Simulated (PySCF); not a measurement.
# What CAM-B3LYP and PBE0 cost for C7H5FO2

C7H5FO2 (SMILES O=COc1cccc(F)c1) has 15 atoms, and is taken here as neutral and with spin multiplicity 1. An NMR calculation at the PBE0/def2-SVPD level (249 basis functions) took 56 s in PySCF, on 1 thread of an Intel Xeon Platinum 8488C (Sapphire Rapids).

Neighbour distances: C–F 1.35 Å, C–O 1.19 to 1.39 Å, C–C 1.38 to 1.39 Å, C–H 1.08 to 1.10 Å. NMR calculations, computed with PySCF 2.14.0 (with in-house routines). Settings: density fitting.
- CAM-B3LYP (6-31++G**, 210 functions; also field gradients): 35 s on 1 thread of an Intel Xeon Platinum 8375C (Ice Lake); mean C shielding 64.4 ppm, mean H shielding 24.03 ppm, HOMO–LUMO gap 8.67 eV
- PBE0 (def2-SVPD, 249 functions): 56 s on 1 thread of an Intel Xeon Platinum 8488C (Sapphire Rapids); mean C shielding 62.5 ppm, mean H shielding 24.02 ppm, HOMO–LUMO gap 6.39 eV

No ratio is drawn from the two times, since the runs differ in hardware and settings.

Each time is the wall time of a single run on a host shared with other jobs, which makes it rough. The results hold for the settings shown, and need not be converged.
